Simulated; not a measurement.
# What PBE and RPA@PBE cost for C12H14Ga2

C12H14Ga2 has 28 atoms, and is taken here as neutral and with spin multiplicity 1. A run at the RPA@PBE/def2-SVP level (302 basis functions) needed 45 s, on 4 threads of an Arm Neoverse V1, building on an earlier run. Every run below took under a minute.

Neighbour distances include: Ga–Ga 2.65 Å, Ga–C 2.17 to 2.19 Å, C–C 1.40 to 1.42 Å, Ga–H 1.57 Å. Single points, run with an electronic-structure code. Settings: no search from other starts. Each one ran with 4 threads of an Arm Neoverse V1.

| Method | Basis | Energy (hartree) | Correlation energy (hartree) | HOMO–LUMO gap (eV) | Dipole (D) | Wall time | Notes |
| --- | --- | --- | --- | --- | --- | --- | --- |
| PBE-D4 | def2-SVP (302 functions) | −4313.40390 | – | 4.04 | 0.40 | 12 s | started from an earlier run; also forces |
| r²SCAN-D4 | def2-SVP (302 functions) | −4314.28475 | – | 4.35 | – | 20 s | started from an earlier run |
| HF | 6-31G (190 functions) | −4308.22442 | – | 11.20 | – | 6.5 s |  |
| B3LYP-D4 | 6-31G (190 functions) | −4314.78458 | – | 5.55 | – | 11 s |  |
| PBE0-D4 | def2-SVP (302 functions) | −4313.53547 | – | 5.83 | – | 25 s | started from an earlier run |
| MP2 | def2-SVP (302 functions) | −4310.22244 | −2.02803 | – | – | 31 s | 30 frozen orbitals; started from an earlier run |
| RPA@PBE | def2-SVP (302 functions) | −4311.20782 | −3.14910 | – | – | 45 s | 30 frozen orbitals; started from an earlier run |

At the same numerical settings on the same kind of machine, B3LYP-D4/6-31G took about 1.7 times as long as HF/6-31G. No ratio to HF/6-31G is drawn for PBE0-D4/def2-SVP, MP2/def2-SVP or RPA@PBE/def2-SVP, since the runs differ in settings.

The RPA@PBE/def2-SVP run was launched with `dft run in.yaml --threads 4 --pin off --events-out ev --progress --plain --max-ram 6963MiB`.

Times are wall-clock times, each measured once on a host shared with other jobs, which makes it rough. The program was a development build of December 2026, and later builds may differ in speed. Results belong to these settings; their convergence is not shown here.
